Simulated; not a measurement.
# FeGe at 11 levels of theory: results, times and hardware

FeGe has 2 atoms, and is taken here with a charge of +1 and with spin multiplicity 6, which need not be its ground state. A run at the CCSDT(Q)/def2-SVP level (63 basis functions) needed 7.4 min, on 1 thread of an Arm Neoverse N1.

Neighbour distances: Fe–Ge 2.32 Å. Single points, run with an electronic-structure code. Settings: unrestricted.

| Method | Basis | Energy (hartree) | Correlation energy (hartree) | Wall time | Hardware | Notes |
| --- | --- | --- | --- | --- | --- | --- |
| LDA | def2-TZVPP (112 functions) | −3334.74667 | – | 18 s | 1 × NVIDIA H100 + 2 threads, AMD EPYC 7R13 (Zen 3) |  |
| PBE | def2-TZVPP (112 functions) | −3339.83159 | – | 10 s | 1 × NVIDIA H100 + 2 threads, AMD EPYC 7R13 (Zen 3) |  |
| r²SCAN | def2-TZVPP (112 functions) | −3340.34801 | – | 11 s | 1 × NVIDIA H100 + 2 threads, AMD EPYC 7R13 (Zen 3) |  |
| HF | def2-TZVPP (112 functions) | −3337.51920 | – | 87 s | 1 thread, AMD EPYC 7R13 (Zen 3) |  |
| B3LYP | def2-TZVPP (112 functions) | −3340.45287 | – | 11 s | 1 × NVIDIA H100 + 2 threads, AMD EPYC 7R13 (Zen 3) |  |
| PBE0 | def2-TZVPP (112 functions) | −3339.88791 | – | 10 s | 1 × NVIDIA H100 + 2 threads, AMD EPYC 7R13 (Zen 3) |  |
| ωB97M-V | def2-TZVPP (112 functions) | −3340.17937 | – | 17 s | 1 × NVIDIA H100 + 2 threads, AMD EPYC 7R13 (Zen 3) |  |
| B2PLYP | def2-TZVPP (112 functions) | −3339.67310 | – | 11 s | 1 × NVIDIA H100 + 2 threads, AMD EPYC 7R13 (Zen 3) | 23 frozen orbitals |
| RPA@PBE | def2-TZVPP (112 functions) | −3337.91990 | −0.51688 | 15 s | 1 × NVIDIA H100 + 2 threads, AMD EPYC 7R13 (Zen 3) | 23 frozen orbitals |
| CCSD(T) | def2-TZVPP (112 functions) | −3337.78634 | −0.26715 | 61 s | 1 × NVIDIA H100 + 2 threads, AMD EPYC 7R13 (Zen 3) | 23 frozen orbitals |
| CCSDT(Q) | def2-SVP (63 functions) | −3337.27940 | −0.19332 | 7.4 min | 1 thread, Arm Neoverse N1 | 23 frozen orbitals |

No ratio to PBE/def2-TZVPP is drawn for the higher levels, because of different hardware or settings or searches for a lower state. ⟨S²⟩ of the unrestricted determinant reaches 9.16, against 8.75 for a pure spin state. The T1 diagnostic reaches 0.085, so coupled cluster is less dependable here than usual. A busy host probably lengthened the runs of B3LYP/def2-TZVPP and PBE0/def2-TZVPP.

The CCSDT(Q)/def2-SVP run was launched with `dft run in.yaml --threads 1 --pin off --events-out ev --progress --plain --max-ram 2393MiB`.

Times are wall-clock times, each measured once on a host shared with other jobs, which makes it rough. Other jobs may have used the GPU too. The times of the program are those of a development build of December 2026. Unless noted, its times include a search for a lower state from other starts. The results hold for the settings shown, and need not be converged.
